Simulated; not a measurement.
# How long does HSE06 take for Be2SeS?

The system is a crystal of composition Be2SeS. A run at the HSE06 level (8 atoms, 4×4×4 k mesh) needed 53 s, on one NVIDIA H100 GPU and 2 threads of an AMD EPYC 7R13 (Zen 3). Every run below took under a minute.

Cell: 8 atoms, space group I-42d, edges of 6.139 Å, angles of 131.8°, 131.8° and 70.6°, 15.76 Å³ per atom. Single points with forces, stress and bands on a path, computed with an electronic-structure code. Settings: no spin polarisation.

| Method | Basis | k mesh | Gap (eV) | Pressure (GPa) | Largest force (eV/Å) | Wall time | Hardware |
| --- | --- | --- | --- | --- | --- | --- | --- |
| PBE | PAW, 420 eV | 8×8×8 | 2.81 | 0.6 | 0.035 | 17 s | 2 threads, AMD EPYC 7R13 (Zen 3) |
| r²SCAN | PAW, 500 eV | 8×8×8 | 3.27 | 0.0 | 0.002 | 23 s | 2 threads, AMD EPYC 7R13 (Zen 3) |
| HSE06 | PAW, 420 eV | 4×4×4 | 3.69 | −0.8 | 0.008 | 53 s | 1 × NVIDIA H100 + 2 threads, AMD EPYC 7R13 (Zen 3) |
| PBE0 | PAW, 420 eV | 4×4×4 | 4.39 | −0.8 | 0.009 | 47 s | 1 × NVIDIA H100 + 2 threads, AMD EPYC 7R13 (Zen 3) |

No ratio to PBE is drawn for r²SCAN, HSE06 or PBE0, since the runs differ in hardware or settings.

Starting cell: 8 atoms, space group I-42d, edges of 6.153 Å, angles of 131.8°, 131.8° and 70.6°, 15.86 Å³ per atom. Relaxation of cell and atoms, run with an electronic-structure code. Further output: fields on a grid. Settings: plane waves to 500 eV with PAW; a 6×6×6 k mesh; no spin polarisation. r²SCAN took 36 s on 2 threads of an AMD EPYC 7R13 (Zen 3). Result: relaxed volume 15.76 Å³/atom, gap 3.27 eV.

The r²SCAN (relaxation) run was launched with `dft run input.yaml --threads 2 --pin off --max-ram 29491MiB --backend cpu --events-out ev --progress --plain --runs-dir out`.

Each time is the wall time of a single run on a host shared with other jobs, which makes it rough. Other jobs may have used the GPU too. The times of the program are those of a development build of December 2026. Gaps are read on the k mesh, which can miss the band edges. The results hold for the settings shown, and need not be converged.
